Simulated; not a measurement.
# The cost of calculations on CH3SSi

CH3SSi has 6 atoms, and is taken here with a charge of −1 and with spin multiplicity 1. A run at the CCSD(T)/def2-TZVPPD level (187 basis functions) took 26 s, on 2 threads of an Intel Xeon Platinum 8259CL (Cascade Lake).

Neighbour distances include: C–S 1.77 Å, Si–C 1.77 Å, S–H 1.36 Å, Si–H 1.55 Å. Single points, run with an electronic-structure code. Settings: def2-TZVPPD (187 functions). Each one ran with 2 threads of an Intel Xeon Platinum 8259CL (Cascade Lake).

| Method | Energy (hartree) | Correlation energy (hartree) | HOMO–LUMO gap (eV) | Wall time | Notes |
| --- | --- | --- | --- | --- | --- |
| PBE-D4 | −727.23936 | – | – | 2.3 s |  |
| r²SCAN-D4 | −727.52473 | – | – | 3.5 s |  |
| B3LYP-D4 | −727.65673 | – | – | 3.1 s |  |
| PBE0-D4 | −727.29696 | – | 4.09 | 2.8 s |  |
| ωB97M-V | −727.53899 | – | – | 8.5 s |  |
| CCSD(T) | −726.59681 | −0.54222 | – | 26 s | 11 frozen orbitals |

At the same numerical settings on the same kind of machine, r²SCAN-D4 took about 1.5 times as long as PBE-D4, ωB97M-V about 3.8 times and CCSD(T) about 11 times.

The CCSD(T) run was launched with `dft run in.yaml --threads 2 --pin off --events-out ev --progress --plain --max-ram 4352MiB`.

Times are wall-clock times, each measured once on a shared host, where other jobs can slow it. The program was a development build of December 2026, and later builds may differ in speed. Unless noted, its times include a search for a lower state from other starts. The results hold for the settings shown, and need not be converged.
